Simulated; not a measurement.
# What RPBE and B2PLYP cost for C2H3BClFO

C2H3BClFO (SMILES C=COB(F)Cl) has 9 atoms, and is taken here as neutral and with spin multiplicity 3, which need not be its ground state. A run at the B2PLYP/aug-pcseg-2 level (349 basis functions) needed 1.7 min, on 4 threads of an Arm Neoverse V1. Every run below took under five minutes.

Neighbour distances include: B–Cl 1.75 Å, C–O 1.37 Å, B–F 1.32 Å, B–O 1.35 Å. Single points with forces, run with an electronic-structure code. Settings: unrestricted. Each run used 4 threads of an Arm Neoverse V1.

| Method | Basis | Energy (hartree) | Dipole (D) | Wall time | Notes |
| --- | --- | --- | --- | --- | --- |
| RPBE-D4 | def2-TZVPP (239 functions) | −738.19271 | 2.14 | 15 s | no search from other starts |
| B2PLYP | aug-pcseg-2 (349 functions) | −737.89953 | – | 1.7 min | 10 frozen orbitals |

No ratio is drawn from the two times, since the runs differ in settings.

The B2PLYP/aug-pcseg-2 run was launched with `dft run in.yaml --threads 4 --pin off --events-out ev --progress --plain --max-ram 10444MiB`.

Times are wall-clock times, each measured once on a host shared with other jobs, which makes it rough. The times of the program are those of a development build of December 2026. Unless noted, its times include a search for a lower state from other starts. The results hold for the settings shown, and need not be converged.
